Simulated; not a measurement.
Timings for GaSiNH2ClF: HF and r²SCAN

GaSiNH2ClF has 7 atoms, and is taken here as neutral and with spin multiplicity 1. A run at the r²SCAN-D4/def2-SVP level (106 basis functions) finished in 1.0 s, on 2 threads of an Intel Xeon 6975P-C (Granite Rapids). Every run below took under ten seconds.

Neighbour distances include: Ga–Cl 2.36 Å, Si–Cl 2.45 Å, Si–F 1.70 Å, Si–N 1.61 Å. Single points, computed with an electronic-structure code. Each one ran with 2 threads of an Intel Xeon 6975P-C (Granite Rapids).

Method     Basis                     Energy (hartree)  HOMO–LUMO gap (eV)  Wall time  Notes
r²SCAN-D4  def2-SVP (106 functions)  −2829.70170       3.12                1.0 s      no search from other starts
HF         STO-3G (48 functions)     −2793.94956       –                   0.79 s

No cost ratio is given, since the runs differ in settings.

The r²SCAN-D4/def2-SVP run was launched with:
    dft run input.yaml --threads 2 --pin off --max-ram 4350MiB --events-out events.jsonl --progress --plain --runs-dir runs

Each time is the wall time of a single run on a shared host, where other jobs can slow it. The times of the program are those of a development build of December 2026. Unless noted, its times include a search for a lower state from other starts. The results hold for the settings shown, and need not be converged.
